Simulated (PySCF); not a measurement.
# How long does PBE0 take for C6H13N?

C6H13N (SMILES CC(C)(C)N1CC1) has 20 atoms, and is taken here as neutral and with spin multiplicity 1. An NMR calculation at the PBE0/pcSseg-1 level (184 basis functions) finished in 19 s in PySCF, on 1 thread of an AMD EPYC 9R14 (Zen 4). Every run below took under a minute.

Neighbour distances: C–N 1.43 to 1.45 Å, C–C 1.48 to 1.54 Å, C–H 1.08 to 1.09 Å. NMR calculation, computed with PySCF 2.14.0 (with in-house routines). Settings: pcSseg-1 (184 functions); density fitting. PBE0 took 19 s on 1 thread of an AMD EPYC 9R14 (Zen 4). Result: mean C shielding 157.6 ppm, mean H shielding 30.61 ppm, HOMO–LUMO gap 7.91 eV.

Neighbour distances: C–N 1.43 to 1.45 Å, C–C 1.48 to 1.54 Å, C–H 1.08 to 1.09 Å. NMR calculation, run with PySCF 2.14.0 (with in-house routines). Settings: pcSseg-1 (184 functions); density fitting; continuum solvent, chloroform. PBE took 31 s on 1 thread of an Intel Xeon at 2.6 GHz. Result: mean C shielding 152.6 ppm, mean H shielding 30.46 ppm, HOMO–LUMO gap 5.86 eV.

Each time is the wall time of a single run on a host shared with other jobs, which makes it rough. Results belong to these settings; their convergence is not shown here.
